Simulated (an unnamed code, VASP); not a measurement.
# The cost of calculations on BiAs3P4

The system is a crystal of composition BiAs3P4. A relaxation of cell and atoms at the r²SCAN+rVV10 level (8 atoms, 4×4×6 k mesh) took 62 s in the unnamed code, on 4 threads of an Arm Neoverse V1.

Starting cell: 8 atoms, space group Cmmm, edges of 6.554, 6.554 and 3.707 Å, angles of 90°, 90° and 109°, 18.82 Å³ per atom. Relaxation of cell and atoms, run with the unnamed code. Further output: fields on a grid. Settings: plane waves to 500 eV with PAW; a 4×4×6 k mesh; no spin polarisation. r²SCAN+rVV10 took 62 s on 4 threads of an Arm Neoverse V1. Result: relaxed volume 19.02 Å³/atom, no gap.

The cell is the same as at the start above. Single point with forces, stress and fields on a grid, computed with VASP 6.6.1. Settings: plane waves to 500 eV with PAW (As, Bi_d, P); a 4×4×6 k mesh; no spin polarisation; PBEsol. Result: no gap, pressure 0.2 GPa, largest force 0.010 eV/Å.

The r²SCAN+rVV10 run was launched with `dft run input.yaml --threads 4 --pin off --max-ram 4608MiB --backend cpu --events-out ev --progress --plain --runs-dir out`.

Times are wall-clock times, each measured once on a shared host, where other jobs can slow it. The unnamed code was a development build of December 2026, and later builds may differ in speed. The results hold for the settings shown, and need not be converged.
